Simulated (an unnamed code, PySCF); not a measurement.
# What r²SCAN cost for C5H5NS2

C5H5NS2 (SMILES C=Cc1cc(S)sn1) has 13 atoms, and is taken here as neutral and with spin multiplicity 1.

Neighbour distances include: N–S 1.62 Å, C–S 1.73 to 1.75 Å, C–N 1.32 Å, C–C 1.33 to 1.45 Å. Single points, run with the unnamed code. Each one ran with 4 threads of an Arm Neoverse V2.

| Method | Basis | Energy (hartree) | Wall time | Notes |
| --- | --- | --- | --- | --- |
| r²SCAN-D4 | def2-SVP (145 functions) | −1044.01084 | 1.8 s | no search from other starts |
| HF | STO-3G (53 functions) | −1029.96096 | 0.20 s |  |

No ratio is drawn from the two times, since the runs differ in settings.

Neighbour distances include: N–S 1.62 Å, C–S 1.73 to 1.75 Å, C–N 1.32 Å, C–C 1.33 to 1.45 Å. NMR calculation, run with PySCF 2.14.0 (with in-house routines). Settings: pcSseg-1 (175 functions); density fitting; PBE0. Result: mean C shielding 41.4 ppm, mean H shielding 25.53 ppm, HOMO–LUMO gap 5.46 eV.

The r²SCAN-D4/def2-SVP run was launched with `dft run input.yaml --threads 4 --pin off --max-ram 7830MiB --events-out events.jsonl --progress --plain --runs-dir runs`.

Each time is the wall time of a single run on a host shared with other jobs, which makes it rough. The unnamed code was a development build of December 2026, and later builds may differ in speed. Unless noted, its times include a search for a lower state from other starts. Results belong to these settings; their convergence is not shown here.
